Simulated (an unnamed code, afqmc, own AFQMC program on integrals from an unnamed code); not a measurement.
BSiH2: results and run times by method

BSiH2 has 4 atoms, and is taken here as neutral and with spin multiplicity 6, which need not be its ground state. A run at the AFQMC/CISD/cc-pVTZ level (92 basis functions) finished in afqmc, on one NVIDIA H100 GPU and 2 threads of an AMD EPYC 7R13 (Zen 3), building on an earlier run.

Neighbour distances: B–Si 1.92 Å, Si–H 1.51 Å, B–H 1.19 Å. Single points, computed with the unnamed code.

Method    Basis                       Energy (hartree)  Correlation energy (hartree)  Wall time  Hardware                                            Notes
PBE       6-31G (26 functions)        −314.91009        –                             0.55 s     1 thread, AMD EPYC 7R13 (Zen 3)                     unrestricted
r²SCAN    6-31G (26 functions)        −315.06609        –                             1.1 s      1 thread, AMD EPYC 7R13 (Zen 3)                     unrestricted
HF        6-31G (26 functions)        −314.38598        –                             0.25 s     1 thread, AMD EPYC 7R13 (Zen 3)                     unrestricted
B3LYP     6-31G (26 functions)        −315.11498        –                             0.70 s     1 thread, AMD EPYC 7R13 (Zen 3)                     unrestricted
PBE0      6-31G (26 functions)        −314.94220        –                             0.70 s     1 thread, AMD EPYC 7R13 (Zen 3)                     unrestricted
ωB97M-V   6-31G (26 functions)        −315.03948        –                             2.9 s      1 thread, AMD EPYC 7R13 (Zen 3)                     unrestricted
B2PLYP    6-31G (26 functions)        −314.90566        –                             0.67 s     1 thread, AMD EPYC 7R13 (Zen 3)                     6 frozen orbitals; unrestricted
RPA@PBE   6-31G (26 functions)        −314.52694        −0.15910                      0.61 s     1 thread, AMD EPYC 7R13 (Zen 3)                     6 frozen orbitals; unrestricted
CCSD(T)   6-31G (26 functions)        −314.46980        −0.08382                      0.64 s     1 thread, AMD EPYC 7R13 (Zen 3)                     6 frozen orbitals; unrestricted
CCSD(T)   def2-QZVPP (187 functions)  −314.66278        −0.18682                      6.0 s      1 × NVIDIA H100 + 2 threads, AMD EPYC 7R13 (Zen 3)  6 frozen orbitals; unrestricted
CCSDT(Q)  6-31G (26 functions)        −314.47065        −0.08466                      2.7 s      1 thread, AMD EPYC 7R13 (Zen 3)                     6 frozen orbitals; unrestricted
CCSDTQ    6-31G (26 functions)        −314.47067        −0.08468                      16 s       1 × NVIDIA H100 + 2 threads, AMD EPYC 7R13 (Zen 3)  6 frozen orbitals; unrestricted
full CI   6-31G (26 functions)        −314.47063        –                             7.5 s      1 × NVIDIA H100 + 2 threads, AMD EPYC 7R13 (Zen 3)  6 frozen orbitals; restricted open-shell

No ratio to PBE/6-31G is drawn for the higher levels, because of different hardware or settings or searches for a lower state. CCSDTQ/6-31G lies 0.87 millihartree below CCSD(T)/6-31G. The T1 diagnostic reaches 0.049, so coupled cluster is less dependable here than usual.

The geometry is the same as above. Single point, computed with afqmc (an in-house AFQMC program). Settings: cc-pVTZ (92 functions); unrestricted; 9 correlated electrons; integrals made beforehand; AFQMC/CISD (phaseless, with the CISD trial state; statistical error 0.16 millihartree). Result: energy −314.64858 hartree.

The AFQMC/CISD/cc-pVTZ run was launched with:
    afqmc ham --method phaseless --trial cisd --walkers 800 --populations 20 --least-time 60 --time-step 0.005 --steps-per-block 50 --equilibration-blocks 28 --max-blocks 4000 --target-error 0.00018 --factor-cut 1e-05 --start spin_pure --seed 2637 --release-times 0.24,0.51,0.99,1.62,2.4 --release-step 0.03 --release-every 3 --taylor-order 6

Times are wall-clock times, each measured once on a shared host, where other jobs can slow it. Other jobs may have used the GPU too. The times of the unnamed code are those of a development build of December 2026. Unless noted, its times include a search for a lower state from other starts. Results belong to these settings; their convergence is not shown here.
